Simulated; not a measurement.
# C2H3ClHfO2: results and run times by method

C2H3ClHfO2 has 9 atoms, and is taken here with a charge of −1 and with spin multiplicity 2. A run at the ωB97X/def2-SVP level (121 basis functions) finished in 6.5 s, on 4 threads of an Arm Neoverse V1. Every run below took under five minutes.

Neighbour distances include: Hf–Cl 2.36 Å, Hf–O 1.90 Å, Hf–C 2.19 Å, C–C 1.21 Å. Single point with forces, run with an electronic-structure code. Settings: ANO-RCC-VTZP (300 functions); unrestricted. RPBE took 94 s on 4 threads of an Arm Neoverse V1. Result: energy −15771.25085 hartree.

Another geometry was used too. Neighbour distances include: Hf–Cl 2.48 Å, Hf–O 2.00 Å, Hf–C 2.30 Å, C–C 1.28 Å. The geometry need not be a minimum. Single point, computed with an electronic-structure code. Settings: def2-SVP (121 functions); restricted open-shell; no search from other starts; density fitting; core potential. ωB97X took 6.5 s on 4 threads of an Arm Neoverse V1. Result: energy −736.45072 hartree.

The ωB97X/def2-SVP run was launched with `dft run in.yaml --threads 4 --pin off --events-out ev --progress --plain --max-ram 10444MiB`.

Times are wall-clock times, each measured once on a host shared with other jobs, which makes it rough. The times of the program are those of a development build of December 2026. Unless noted, its times include a search for a lower state from other starts. Results belong to these settings; their convergence is not shown here.
